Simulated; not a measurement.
# How long does HSE06 take for BSi17N23?

The system is a supercell of composition BSi17N23 with a charge of +2 per cell. A run at the HSE06 level (41 atoms, 1×1×1 shifted k mesh) finished in 32 s, on 7 threads of an Arm Neoverse V2. Every run below took under a minute.

Cell: 41 atoms, edges of 7.625, 7.625 and 8.731 Å, angles of 90°, 90° and 120°, 10.72 Å³ per atom. Single point with forces, populations and analysis of states, computed with an electronic-structure code. Settings: plane waves to 420 eV with PAW; a 1×1×1 shifted k mesh; no spin polarisation; symmetry off. HSE06 took 32 s on 7 threads of an Arm Neoverse V2. Result: gap 4.57 eV, largest force 0.275 eV/Å.

Starting cell: 41 atoms, edges of 7.625, 7.625 and 8.731 Å, angles of 90°, 90° and 120°, 10.72 Å³ per atom. Its atoms' positions may differ from those above. Relaxation of the atoms, computed with an electronic-structure code. Further output: populations. Settings: plane waves to 420 eV with PAW; a 1×1×1 shifted k mesh; no spin polarisation; symmetry off. PBEsol took 18 s on 7 threads of an Arm Neoverse V2. Result: gap 3.15 eV.

The HSE06 run was launched with `dft run in.yaml --threads 7 --pin off --max-ram 13300MiB --runs-dir r --events-out ev --progress --plain`.

Each time is the wall time of a single run on a shared host, where other jobs can slow it. The times of the program are those of a development build of December 2026. Gaps lie between the cell's highest filled and lowest empty level on the k mesh. The 1×1×1 mesh is coarse, and a denser one would cost more. Results belong to these settings; their convergence is not shown here.
